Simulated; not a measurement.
B8Si: results and run times by method

B8Si has 9 atoms, and is taken here as neutral and with spin multiplicity 1. A run at the CCSD(T)/def2-TZVP level (285 basis functions) took 7.2 min, on 4 threads of an Intel Xeon Platinum 8223CL, building on an earlier run.

Neighbour distances: B–Si 1.99 to 2.37 Å, B–B 1.55 to 1.81 Å. Single points, computed with an electronic-structure code. Settings: def2-TZVP (285 functions); no search from other starts; started from an earlier run. Each one ran with 4 threads of an Intel Xeon Platinum 8223CL.

Method     Energy (hartree)  Correlation energy (hartree)  HOMO–LUMO gap (eV)  Dipole (D)  Wall time  Notes
PBE-D4     −487.67278        –                             1.61                0.88        3.9 s      also forces
r²SCAN-D4  −487.95590        –                             1.78                –           5.0 s
HSE06-D4   −487.69212        –                             2.29                –           6.0 s
PBE0-D4    −487.71199        –                             3.01                –           4.8 s
ωB97X-V    −487.96980        –                             6.68                –           13 s
CCSD(T)    −487.08476        −0.99074                      –                   –           7.2 min    13 frozen orbitals

No ratio to PBE-D4 is drawn for the higher levels, since the runs differ in settings.

The CCSD(T) run was launched with:
    dft run in.yaml --threads 4 --pin off --events-out ev --progress --plain --max-ram 8704MiB

Each time is the wall time of a single run on a shared host, where other jobs can slow it. The program was a development build of December 2026, and later builds may differ in speed. Results belong to these settings; their convergence is not shown here.
